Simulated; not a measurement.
# YbRu3 at 3 levels of theory: results, times and hardware

The system is a crystal of composition YbRu3. A run at the r²SCAN level (4 atoms, 8×8×8 k mesh) needed 13 s, on 2 threads of an Arm Neoverse V1. Every run below took under a minute.

Cell: 4 atoms, space group Pm-3m, edges of 4.001 Å, angles of 90°, 16.02 Å³ per atom. Single points with forces, stress and populations, run with an electronic-structure code. Settings: an 8×8×8 k mesh; no spin polarisation. Hardware for each run: 2 threads of an Arm Neoverse V1.

| Method | Basis | Gap (eV) | Pressure (GPa) | Wall time | Notes |
| --- | --- | --- | --- | --- | --- |
| LDA | PAW, 420 eV | none | −13.2 | 5.5 s |  |
| PBEsol | PAW, 420 eV | none | −8.2 | 4.5 s |  |
| r²SCAN | PAW, 500 eV | none | −4.4 | 13 s | also fields on a grid |

No ratio to LDA is drawn for r²SCAN, since the runs differ in settings.

The r²SCAN run was launched with `dft run input.yaml --threads 2 --pin off --max-ram 2662MiB --backend cpu --events-out ev --progress --plain --runs-dir out`.

Each time is the wall time of a single run on a shared host, where other jobs can slow it. The program was a development build of December 2026, and later builds may differ in speed. Results belong to these settings; their convergence is not shown here.
